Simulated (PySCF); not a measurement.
C4H11B2ClFO at 2 levels of theory: results, times and hardware

C4H11B2ClFO (SMILES CC(CCl)OBC[BH2-]F) has 20 atoms, and is taken here with a charge of −1 and with spin multiplicity 1. A run at the B3LYP-D3(BJ)/pcseg-1 level (185 basis functions) took 12 s in PySCF, on 1 thread of an Arm Neoverse V1. Every run below took under a minute.

Neighbour distances include: C–Cl 1.80 Å, B–F 1.45 Å, C–O 1.40 Å, B–O 1.39 Å. Single points, run with PySCF 2.14.0 (with in-house routines). Settings: density fitting. Each run used 1 thread of an Arm Neoverse V1.

Method        Basis                        Energy (hartree)  HOMO–LUMO gap (eV)  Wall time  Notes
B3LYP-D3(BJ)  pcseg-1 (185 functions)      −844.12719        5.24                12 s
ωB97X-D3(BJ)  ma-def2-SVP (221 functions)  −843.99457        10.63               22 s       continuum solvent, dichloromethane

No cost ratio is given, since the runs differ in settings.

Times are wall-clock times, each measured once on a shared host, where other jobs can slow it. The results hold for the settings shown, and need not be converged.
